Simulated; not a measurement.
What PBE and PBE0 cost for Ga7P7

Ga7P7 has 14 atoms, and is taken here with a charge of −1 and with spin multiplicity 2. A run at the PBE0-D4/def2-TZVP level (595 basis functions) took 14 s, on one NVIDIA H100 GPU and 2 threads of an AMD EPYC 7R13 (Zen 3). Every run below took under a minute.

Neighbour distances: Ga–Ga 2.79 to 2.99 Å, Ga–P 2.18 to 2.70 Å, P–P 2.30 Å. Single points, computed with an electronic-structure code. Settings: def2-TZVP (595 functions); unrestricted; no search from other starts; density fitting. Each run used one NVIDIA H100 GPU and 2 threads of an AMD EPYC 7R13 (Zen 3).

Method        Energy (hartree)  Wall time  Notes
PBE-D4        −15860.88917      8.5 s      started from an earlier run
CAM-B3LYP-D4  −15864.74733      21 s       started from an earlier run
PBE0-D4       −15861.31192      14 s

No ratio to PBE-D4 is drawn for CAM-B3LYP-D4 or PBE0-D4, because of different settings or a start from an earlier run.

The PBE0-D4 run was launched with:
    dft run in.yaml --threads 2 --pin off --events-out ev --progress --plain --max-ram 22528MiB --backend cuda --devices 0, --max-vram 18GiB

Times are wall-clock times, each measured once on a host shared with other jobs, which makes it rough. Other jobs may have used the GPU too. The times of the program are those of a development build of December 2026. The results hold for the settings shown, and need not be converged.
